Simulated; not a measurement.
# CH2FSi at 6 levels of theory: results, times and hardware

CH2FSi has 5 atoms, and is taken here with a charge of +1 and with spin multiplicity 1. A run at the CCSD(T)/def2-TZVPP level (132 basis functions) finished in 14 s, on 2 threads of an Arm Neoverse V2. Every run below took under a minute.

Neighbour distances: Si–F 1.89 Å, Si–C 1.80 Å, Si–H 1.48 Å, F–H 0.95 Å. Single points, run with an electronic-structure code. Settings: def2-TZVPP (132 functions). Each run used 2 threads of an Arm Neoverse V2.

| Method | Energy (hartree) | Correlation energy (hartree) | HOMO–LUMO gap (eV) | Wall time | Notes |
| --- | --- | --- | --- | --- | --- |
| PBE-D4 | −427.85407 | – | – | 1.7 s |  |
| r²SCAN-D4 | −428.04671 | – | – | 3.1 s |  |
| B3LYP-D4 | −428.17186 | – | – | 1.9 s |  |
| PBE0-D4 | −427.87353 | – | 2.53 | 2.1 s |  |
| ωB97M-V | −428.08657 | – | – | 13 s |  |
| CCSD(T) | −427.47402 | −0.54156 | – | 14 s | 7 frozen orbitals |

With matching settings and hardware, r²SCAN-D4 took about 1.8 times as long as PBE-D4, ωB97M-V about 7.4 times and CCSD(T) about 7.9 times.

The CCSD(T) run was launched with `dft run in.yaml --threads 2 --pin off --events-out ev --progress --plain --max-ram 4352MiB`.

Times are wall-clock times, each measured once on a shared host, where other jobs can slow it. The times of the program are those of a development build of December 2026. Unless noted, its times include a search for a lower state from other starts. Results belong to these settings; their convergence is not shown here.
